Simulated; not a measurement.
# How long does CCSD(T) take for C4H5BN2O?

C4H5BN2O (SMILES Bn1cnc(C=O)c1) has 13 atoms, and is taken here as neutral and with spin multiplicity 1. A run at the CCSD(T)/def2-SVP level (137 basis functions) finished in 17 s, on 2 threads of an Intel Xeon 6975P-C (Granite Rapids).

Neighbour distances include: C–O 1.21 Å, C–N 1.29 to 1.39 Å, C–C 1.37 to 1.47 Å, B–N 1.43 Å. Single points, computed with an electronic-structure code. Each one ran with 2 threads of an Intel Xeon 6975P-C (Granite Rapids).

| Method | Basis | Energy (hartree) | Correlation energy (hartree) | Wall time | Notes |
| --- | --- | --- | --- | --- | --- |
| MP2 | def2-TZVPP (318 functions) | −364.31586 | −1.34041 | 9.3 s | 8 frozen orbitals |
| CCSD(T) | def2-SVP (137 functions) | −363.74040 | −1.17747 | 17 s | 8 frozen orbitals |

No ratio is drawn from the two times, since the runs differ in settings.

Another geometry was used too. Neighbour distances include: C–O 1.21 Å, C–N 1.29 to 1.39 Å, C–C 1.37 to 1.45 Å, B–N 1.42 Å. Single point, computed with an electronic-structure code. Settings: def2-SVP (137 functions); no search from other starts. r²SCAN-D4 took 1.4 s on 2 threads of an Intel Xeon 6975P-C (Granite Rapids). Result: energy −364.53678 hartree, HOMO–LUMO gap 3.00 eV.

The CCSD(T)/def2-SVP run was launched with `dft run input.yaml --threads 2 --pin off --max-ram 5220MiB --events-out events.jsonl --progress --plain --runs-dir runs`.

Times are wall-clock times, each measured once on a host shared with other jobs, which makes it rough. The program was a development build of December 2026, and later builds may differ in speed. Unless noted, its times include a search for a lower state from other starts. Results belong to these settings; their convergence is not shown here.
